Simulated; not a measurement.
# Ta36N59: results and run times by method

The system is a supercell of composition Ta36N59 with a charge of +2 per cell. A run at the HSE06 level (95 atoms, 1×1×1 k mesh) needed 3.8 min, on 8 threads of an Intel Xeon 6975P-C (Granite Rapids), building on an earlier run.

Cell: 95 atoms, edges of 11.632, 10.924 and 10.235 Å, angles of 90°, 90° and 110.8°, 12.80 Å³ per atom. Single points with forces, run with an electronic-structure code. Settings: spin-polarised; total moment held. Hardware for each run: 8 threads of an Intel Xeon 6975P-C (Granite Rapids).

| Method | Basis | k mesh | Gap (eV) | Largest force (eV/Å) | Net moment (μB) | Wall time | Notes |
| --- | --- | --- | --- | --- | --- | --- | --- |
| PBEsol | PAW (an earlier set), 420 eV | 2×2×2 shifted | 0.44 | 0.246 | 1.00 | 90 s | started from an earlier run; also populations, field gradients and analysis of states |
| r²SCAN | PAW (an earlier set), 500 eV | 1×1×1 | 0.85 | 0.263 | 1.00 | 24 s |  |
| HSE06 | PAW (an earlier set), 420 eV | 1×1×1 | 1.27 | 0.462 | 1.00 | 3.8 min | started from an earlier run; also populations, field gradients and analysis of states |

No ratio to PBEsol is drawn for r²SCAN or HSE06, since the runs differ in settings.

The HSE06 run was launched with `dft run input.yaml --threads 8 --pin off --max-ram 19783MiB --backend cpu --events-out ev --progress --plain --runs-dir out`.

Each time is the wall time of a single run on a host shared with other jobs, which makes it rough. The times of the program are those of a development build of December 2026. With spin, its times can include a search for a lower state. Gaps lie between the cell's highest filled and lowest empty level on the k mesh. Results belong to these settings; their convergence is not shown here.
